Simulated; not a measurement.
# Ge2SiNH5: results and run times by method

Ge2SiNH5 has 9 atoms, and is taken here as neutral and with spin multiplicity 1. A run at the CCSD(T)/def2-SVP level (121 basis functions) took 12 s, on 2 threads of an Intel Xeon 6975P-C (Granite Rapids). Every run below took under a minute.

Neighbour distances include: Ge–Ge 2.53 Å, Ge–Si 2.53 to 2.87 Å, Ge–N 1.84 Å, Si–N 1.82 Å. Single points, computed with an electronic-structure code. Hardware for each run: 2 threads of an Intel Xeon 6975P-C (Granite Rapids).

| Method | Basis | Energy (hartree) | Correlation energy (hartree) | Wall time | Notes |
| --- | --- | --- | --- | --- | --- |
| MP2 | def2-TZVPP (239 functions) | −4497.87194 | −0.82603 | 6.0 s | 24 frozen orbitals |
| CCSD(T) | def2-SVP (121 functions) | −4497.11248 | −0.76745 | 12 s | 24 frozen orbitals |

No ratio is drawn from the two times, since the runs differ in settings.

The CCSD(T)/def2-SVP run was launched with `dft run input.yaml --threads 2 --pin off --max-ram 4350MiB --events-out events.jsonl --progress --plain --runs-dir runs`.

Times are wall-clock times, each measured once on a shared host, where other jobs can slow it. The program was a development build of December 2026, and later builds may differ in speed. Unless noted, its times include a search for a lower state from other starts. The results hold for the settings shown, and need not be converged.
